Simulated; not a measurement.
# CH3F2InS at 2 levels of theory: results, times and hardware

CH3F2InS (SMILES C[S][In]([F])[F]) has 8 atoms, and is taken here as neutral and with spin multiplicity 3, which need not be its ground state. A run at the PBE0/def2-TZVPD level (246 basis functions) took 24 s, on 2 threads of an Arm Neoverse V2. Every run below took under a minute.

Neighbour distances: In–S 2.36 Å, In–F 1.94 to 1.96 Å, C–S 1.84 Å, C–H 1.10 Å. Single point, run with an electronic-structure code. Settings: def2-TZVPD (246 functions); unrestricted; core potential. PBE0 took 24 s on 2 threads of an Arm Neoverse V2. Result: energy −827.62566 hartree.

Another geometry was used too. Neighbour distances: In–S 2.44 Å, In–F 1.99 to 2.00 Å, C–S 1.82 Å, C–H 1.09 Å. Single point, computed with an electronic-structure code. Settings: def2-SVP (101 functions); unrestricted; no search from other starts; core potential. r²SCAN-D4 took 5.4 s on 2 threads of an Arm Neoverse V2. Result: energy −827.50070 hartree.

The PBE0/def2-TZVPD run was launched with `dft run input.yaml --threads 2 --pin off --max-ram 5220MiB --events-out events.jsonl --progress --plain --runs-dir runs`.

Times are wall-clock times, each measured once on a shared host, where other jobs can slow it. The program was a development build of December 2026, and later builds may differ in speed. Unless noted, its times include a search for a lower state from other starts. Results belong to these settings; their convergence is not shown here.
